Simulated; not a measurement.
# What PBE and PBE0 cost for Ga2Cl3

Ga2Cl3 has 5 atoms, and is taken here with a charge of −1 and with spin multiplicity 3, which need not be its ground state. A run at the PBE0-D4/def2-TZVPD level (246 basis functions) needed 20 s, on 4 threads of an Arm Neoverse V1. Every run below took under a minute.

Neighbour distances: Ga–Ga 2.53 Å, Ga–Cl 2.16 to 2.17 Å. Single points, run with an electronic-structure code. Settings: def2-TZVPD (246 functions); unrestricted; no search from other starts. Each run used 4 threads of an Arm Neoverse V1.
- PBE-D4 (started from an earlier run): 10 s; energy −5229.42977 hartree
- r²SCAN-D4 (started from an earlier run): 23 s; energy −5230.46193 hartree
- PBE0-D4: 20 s; energy −5229.61536 hartree

No ratio to PBE-D4 is drawn for r²SCAN-D4 or PBE0-D4, because of different settings or a start from an earlier run. The highest filled level lies above zero in at least one run, where the extra charge is then held only by the finite basis.

The PBE0-D4 run was launched with `dft run in.yaml --threads 4 --pin off --events-out ev --progress --plain --max-ram 8704MiB`.

Each time is the wall time of a single run on a shared host, where other jobs can slow it. The times of the program are those of a development build of December 2026. Results belong to these settings; their convergence is not shown here.
